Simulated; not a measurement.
# How long does PBE0 take for C10H22N2Si?

C10H22N2Si has 35 atoms, and is taken here with a charge of +1 and with spin multiplicity 2. A run at the PBE0-D4/def2-SVP level (296 basis functions) finished in 58 s, on 4 threads of an Arm Neoverse V1. Every run below took under a minute.

Neighbour distances include: Si–N 1.75 Å, Si–C 1.89 Å, C–N 1.46 Å, C–C 1.35 to 1.54 Å. Single points, run with an electronic-structure code. Settings: def2-SVP (296 functions); unrestricted; no search from other starts. Hardware for each run: 4 threads of an Arm Neoverse V1.

| Method | Energy (hartree) | Wall time | Notes |
| --- | --- | --- | --- |
| PBE-D4 | −791.79347 | 16 s | started from an earlier run |
| PBE0-D4 | −791.88351 | 58 s |  |

No cost ratio is given, since the runs differ in settings.

The PBE0-D4 run was launched with `dft run in.yaml --threads 4 --pin off --events-out ev --progress --plain --max-ram 6963MiB`.

Each time is the wall time of a single run on a shared host, where other jobs can slow it. The program was a development build of December 2026, and later builds may differ in speed. Results belong to these settings; their convergence is not shown here.
